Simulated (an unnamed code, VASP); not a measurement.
# What PBEsol and HSE06 cost for Cd3Se3

The system is an interface cell of composition Cd3Se3. A run at the HSE06 level (6 atoms, 4×4×2 k mesh) took 57 min in VASP, with 1 MPI rank on an AMD EPYC (Zen 5).

Cell: 6 atoms, edges of 4.299, 4.299 and 10.531 Å, angles of 90°, 90° and 120°. Single points with forces and stress, run with VASP 6.6.1. Settings: no spin polarisation.

| Method | Basis | k mesh | Gap (eV) | Largest force (eV/Å) | Wall time | Hardware | Notes |
| --- | --- | --- | --- | --- | --- | --- | --- |
| PBEsol | PAW (Cd, Se), 400 eV | 6×6×3 | 0.48 | 0.001 | 60 s | 1 MPI rank, Intel Xeon Platinum 8488C (Sapphire Rapids) |  |
| r²SCAN | PAW (Cd, Se), 440 eV | 4×4×2 | 1.08 | 0.013 | 2.8 min | 1 MPI rank, Intel Xeon Platinum 8488C (Sapphire Rapids) |  |
| HSE06 | PAW (Cd, Se), 400 eV | 4×4×2 | 1.55 | 0.012 | 57 min | 1 MPI rank, AMD EPYC (Zen 5) | also fields on a grid |

No ratio to PBEsol is drawn for r²SCAN or HSE06, since the runs differ in hardware or settings. The times of r²SCAN and HSE06 include a first step with PBE, which took 51 s and 29 s.

The cell is the same as above. Single point with forces, populations and analysis of states, run with the unnamed code. Settings: plane waves to 420 eV with PAW; a 4×4×2 k mesh; noncollinear spin; HSE06+SOC. Result: gap 1.42 eV, largest force 0.011 eV/Å.

Each step of the HSE06 run was launched with `mpirun -np 1 vasp_std > vasp.out`.

Times are wall-clock times, each measured once on a shared host, where other jobs can slow it. Gaps lie between the cell's highest filled and lowest empty level on the k mesh. Results belong to these settings; their convergence is not shown here.
